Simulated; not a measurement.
# Si3NH7Br: results and run times by method

Si3NH7Br has 12 atoms, and is taken here with a charge of −1 and with spin multiplicity 1. A run at the r²SCAN-D4/def2-SVPD level (189 basis functions) took 6.0 s, on 4 threads of an AMD EPYC (Zen 3). Every run below took under ten seconds.

Neighbour distances: Si–Br 2.33 Å, Si–Si 2.60 Å, Si–N 1.70 to 1.80 Å, Si–H 1.46 to 1.51 Å. Single points, run with an electronic-structure code. Each one ran with 4 threads of an AMD EPYC (Zen 3).
- r²SCAN-D4 (def2-SVPD, 189 functions; no search from other starts): 6.0 s; energy −3500.98265 hartree
- HF (STO-3G, 57 functions): 1.2 s; energy −3459.24007 hartree

No ratio is drawn from the two times, since the runs differ in settings.

The r²SCAN-D4/def2-SVPD run was launched with `dft run input.yaml --threads 4 --pin off --max-ram 7830MiB --events-out events.jsonl --progress --plain --runs-dir runs`.

Each time is the wall time of a single run on a shared host, where other jobs can slow it. The program was a development build of December 2026, and later builds may differ in speed. Unless noted, its times include a search for a lower state from other starts. The results hold for the settings shown, and need not be converged.
